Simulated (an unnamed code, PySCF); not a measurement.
# C6H5N3: results and run times by method

C6H5N3 (SMILES c1ccn2nncc2c1) has 14 atoms, and is taken here as neutral and with spin multiplicity 1.

Neighbour distances: N–N 1.29 to 1.33 Å, C–N 1.33 to 1.39 Å, C–C 1.36 to 1.41 Å, C–H 1.07 to 1.08 Å. Single points, computed with the unnamed code. Each one ran with 2 threads of an Intel Xeon 6975P-C (Granite Rapids).
- r²SCAN-D4 (def2-SVP, 151 functions; no search from other starts): 2.1 s; energy −395.34894 hartree, HOMO–LUMO gap 3.65 eV
- HF (STO-3G, 50 functions): 0.36 s; energy −388.49091 hartree

No ratio is drawn from the two times, since the runs differ in settings.

Another geometry was used too. Neighbour distances: N–N 1.29 to 1.33 Å, C–N 1.33 to 1.39 Å, C–C 1.36 to 1.42 Å, C–H 1.07 to 1.08 Å. NMR calculation with field gradients, computed with PySCF 2.14.0 (with in-house routines). Settings: pcSseg-1 (178 functions); density fitting; PBE0. Result: mean C shielding 58.2 ppm, mean H shielding 23.74 ppm, HOMO–LUMO gap 5.13 eV.

The r²SCAN-D4/def2-SVP run was launched with `dft run input.yaml --threads 2 --pin off --max-ram 5220MiB --events-out events.jsonl --progress --plain --runs-dir runs`.

Times are wall-clock times, each measured once on a host shared with other jobs, which makes it rough. The unnamed code was a development build of December 2026, and later builds may differ in speed. Unless noted, its times include a search for a lower state from other starts. Results belong to these settings; their convergence is not shown here.
